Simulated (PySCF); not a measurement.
# Timings for C4H10GeS: B97-2 and B3LYP

C4H10GeS (SMILES [GeH3][CH]1CCSC1) has 16 atoms, and is taken here as neutral and with spin multiplicity 1. A run at the B3LYP/def2-SVP level (156 basis functions) took 8.3 s in PySCF, on 1 thread of an Arm Neoverse V2.

Neighbour distances include: Ge–C 1.98 Å, C–S 1.83 Å, C–C 1.52 Å, Ge–H 1.49 Å. NMR calculation, computed with PySCF 2.14.0 (with in-house routines). Settings: pcSseg-1 (183 functions); density fitting; continuum solvent, dichloromethane. B97-2 took 20 s on 1 thread of an Arm Neoverse V2. Result: mean C shielding 148.9 ppm, mean H shielding 29.05 ppm, HOMO–LUMO gap 6.91 eV.

The geometry is the same as above. Single point, run with PySCF 2.14.0 (with in-house routines). Settings: def2-SVP (156 functions); density fitting; continuum solvent, dichloromethane. B3LYP took 8.3 s on 1 thread of an Arm Neoverse V2. Result: energy −2633.19017 hartree, HOMO–LUMO gap 6.82 eV, dipole 1.92 D.

Times are wall-clock times, each measured once on a shared host, where other jobs can slow it. The results hold for the settings shown, and need not be converged.
